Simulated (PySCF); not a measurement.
# Timings for TaNH7: BLYP, TPSSh and more

TaNH7 has 9 atoms, and is taken here with a charge of +1 and with spin multiplicity 1. A run at the TPSSh level (81 basis functions) took 5.3 s in PySCF, on 2 threads of an Arm Neoverse V1, building on an earlier run.

Neighbour distances: Ta–N 2.21 Å, Ta–H 1.74 to 1.76 Å, N–H 1.04 Å. Single points with forces, computed with PySCF 2.14.0. Settings: Ta def2-SVP with ECP60, H def2-SVP, N def2-SVP (81 functions); density fitting; started from an earlier run. Each one ran with 2 threads of an Arm Neoverse V1.

| Method | Energy (hartree) | HOMO–LUMO gap (eV) | Wall time |
| --- | --- | --- | --- |
| BLYP | −115.54196 | 3.21 | 3.7 s |
| BP86 | −115.69814 | 3.19 | 3.5 s |
| M06-L | −115.62373 | 4.09 | 5.9 s |
| TPSSh | −115.59880 | 4.56 | 5.3 s |

No ratio to BLYP is drawn for M06-L or TPSSh, because of a start from an earlier run.

The TPSSh run was launched with `OMP_NUM_THREADS=2 python run.py`.

Each time is the wall time of a single run on a host shared with other jobs, which makes it rough. The results hold for the settings shown, and need not be converged.
